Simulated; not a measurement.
Timings for Nb4O3: PBE, RPA@PBE and more

Nb4O3 has 7 atoms, and is taken here with a charge of +1 and with spin multiplicity 2. A run at the RPA@PBE/def2-TZVP level (253 basis functions) finished in 33 s, on 4 threads of an Arm Neoverse V1, building on an earlier run.

Neighbour distances: Nb–Nb 2.32 to 2.85 Å, Nb–O 1.84 to 2.16 Å, O–O 1.44 Å. Single points, computed with an electronic-structure code. Settings: def2-TZVP (253 functions); unrestricted; no search from other starts; core potential; started from an earlier run. Each run used 4 threads of an Arm Neoverse V1.

Method        Energy (hartree)  Correlation energy (hartree)  Wall time  Notes
PBE-D4        −453.37511        –                             16 s       also forces
r²SCAN-D4     −453.47204        –                             86 s
CAM-B3LYP-D4  −453.10514        –                             2.1 min
LC-ωPBE       −453.20533        –                             55 s
PBE0-D4       −453.14408        –                             55 s
PBE-QIDH      −452.75155        –                             58 s       3 frozen orbitals
MP2           −451.95132        −2.13127                      43 s       3 frozen orbitals
RPA@PBE       −452.85866        −3.31677                      33 s       3 frozen orbitals

No ratio to PBE-D4 is drawn for the higher levels, since the runs differ in settings. ⟨S²⟩ of the unrestricted determinant reaches 4.48, against 0.75 for a pure spin state.

The RPA@PBE run was launched with:
    dft run in.yaml --threads 4 --pin off --events-out ev --progress --plain --max-ram 4787MiB

Times are wall-clock times, each measured once on a shared host, where other jobs can slow it. The times of the program are those of a development build of December 2026. The results hold for the settings shown, and need not be converged.
